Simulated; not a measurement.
# What PBE and r²SCAN cost for YbN2H4

The system is a crystal of composition YbN2H4. A run at the r²SCAN level (14 atoms, 9×9×9 k mesh) finished in 61 s, on 1 thread of an Intel Xeon 6975P-C (Granite Rapids). Every run below took under five minutes.

Cell: 14 atoms, space group I4_1/amd, edges of 6.226 Å, angles of 131.5°, 131.5° and 71°, 9.46 Å³ per atom. Single points with forces, stress, populations and field gradients, computed with an electronic-structure code. Settings: a 9×9×9 k mesh; no spin polarisation. Each run used 1 thread of an Intel Xeon 6975P-C (Granite Rapids).

| Method | Basis | Gap (eV) | Pressure (GPa) | Largest force (eV/Å) | Wall time |
| --- | --- | --- | --- | --- | --- |
| PBE | PAW, 420 eV | none | 3.4 | 0.271 | 31 s |
| r²SCAN | PAW, 500 eV | none | 0.6 | 0.156 | 61 s |

No ratio is drawn from the two times, since the runs differ in settings.

The r²SCAN run was launched with `dft run input.yaml --threads 1 --pin off --max-ram 3072MiB --backend cpu --events-out ev --progress --plain --runs-dir out`.

Each time is the wall time of a single run on a shared host, where other jobs can slow it. The program was a development build of December 2026, and later builds may differ in speed. The results hold for the settings shown, and need not be converged.
